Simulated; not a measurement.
The cost of calculations on AlSiN2HCl

AlSiN2HCl (SMILES [N]=[Si]=[N][AlH][Cl]) has 6 atoms, and is taken here as neutral and with spin multiplicity 2. A run at the r²SCAN-D4/def2-SVP level (87 basis functions) finished in 2.9 s, on 2 threads of an Intel Xeon 6975P-C (Granite Rapids). Every run below took under ten seconds.

Neighbour distances: Al–Cl 2.02 Å, Si–N 1.60 to 1.62 Å, Al–N 1.79 Å, Al–H 1.52 Å. Single points, computed with an electronic-structure code. Settings: unrestricted. Hardware for each run: 2 threads of an Intel Xeon 6975P-C (Granite Rapids).

Method     Basis                    Energy (hartree)  Wall time  Notes
r²SCAN-D4  def2-SVP (87 functions)  −1101.66098       2.9 s      no search from other starts
HF         STO-3G (38 functions)    −1087.23501       1.1 s

No cost ratio is given, since the runs differ in settings. ⟨S²⟩ of the unrestricted determinant reaches 1.70, against 0.75 for a pure spin state.

The r²SCAN-D4/def2-SVP run was launched with:
    dft run input.yaml --threads 2 --pin off --max-ram 4350MiB --events-out events.jsonl --progress --plain --runs-dir runs

Each time is the wall time of a single run on a shared host, where other jobs can slow it. The program was a development build of December 2026, and later builds may differ in speed. Unless noted, its times include a search for a lower state from other starts. Results belong to these settings; their convergence is not shown here.
